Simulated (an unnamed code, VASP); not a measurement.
In3AlAs4: results and run times by method

The system is a crystal of composition In3AlAs4. A run at the HSE06 level (8 atoms, 4×4×2 k mesh) took 2.8 min in the unnamed code, on 4 threads of an Arm Neoverse V2.

Cell: 8 atoms, space group P-4m2, edges of 4.239, 4.239 and 11.996 Å, angles of 90°, 26.95 Å³ per atom. Single points with forces, stress and bands on a path, run with the unnamed code. Settings: no spin polarisation. Hardware for each run: 4 threads of an Arm Neoverse V2.

Method  Basis        k mesh  Gap (eV)  Pressure (GPa)  Largest force (eV/Å)  Wall time  Notes
PBE     PAW, 420 eV  6×6×2   0.13      2.0             0.051                 21 s
r²SCAN  PAW, 500 eV  6×6×2   0.59      0.0             0.001                 17 s
HSE06   PAW, 420 eV  4×4×2   0.89      0.1             0.020                 2.8 min    also fields on a grid

No ratio to PBE is drawn for r²SCAN or HSE06, since the runs differ in settings.

Starting cell: 8 atoms, space group P-4m2, edges of 4.290, 4.290 and 12.145 Å, angles of 90°, 27.94 Å³ per atom. Relaxation of cell and atoms, computed with VASP 6.6.1. Settings: plane waves to 550 eV with PAW (Al, As, In_d); a 6×6×2 k mesh; no spin polarisation; r²SCAN. Result: relaxed volume 26.94 Å³/atom, gap 0.59 eV.

r²SCAN includes a first relaxation with PBE.

The HSE06 run was launched with:
    dft run input.yaml --threads 4 --pin off --max-ram 6451MiB --backend cpu --events-out ev --progress --plain --runs-dir out

Times are wall-clock times, each measured once on a host shared with other jobs, which makes it rough. The unnamed code was a development build of December 2026, and later builds may differ in speed. Gaps are read on the k mesh, which can miss the band edges. Results belong to these settings; their convergence is not shown here.
